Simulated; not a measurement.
# How long does CCSD(T) take for C3H6OSeSi?

C3H6OSeSi has 12 atoms, and is taken here as neutral and with spin multiplicity 1. A run at the CCSD(T)/def2-SVP level (136 basis functions) took 20 s, on 4 threads of an Arm Neoverse V1. Every run below took under a minute.

Neighbour distances include: Si–Se 2.28 Å, Si–O 1.74 Å, Si–C 1.90 to 2.29 Å, C–O 1.40 Å. Single points, computed with an electronic-structure code. Each one ran with 4 threads of an Arm Neoverse V1.
- MP2 (def2-TZVPP, 298 functions; 18 frozen orbitals): 7.2 s; energy −2881.96069 hartree, correlation energy −1.11108 hartree
- CCSD(T) (def2-SVP, 136 functions; 18 frozen orbitals): 20 s; energy −2881.21199 hartree, correlation energy −0.99064 hartree

No ratio is drawn from the two times, since the runs differ in settings.

Another geometry was used too. Neighbour distances include: Si–Se 2.27 Å, Si–O 1.66 Å, Si–C 1.91 to 2.27 Å, C–O 1.39 Å. Single point, computed with an electronic-structure code. Settings: def2-SVP (136 functions); no search from other starts. r²SCAN-D4 took 1.6 s on 4 threads of an Arm Neoverse V1. Result: energy −2883.55172 hartree.

The CCSD(T)/def2-SVP run was launched with `dft run input.yaml --threads 4 --pin off --max-ram 7830MiB --events-out events.jsonl --progress --plain --runs-dir runs`.

Times are wall-clock times, each measured once on a shared host, where other jobs can slow it. The program was a development build of December 2026, and later builds may differ in speed. Unless noted, its times include a search for a lower state from other starts. The results hold for the settings shown, and need not be converged.
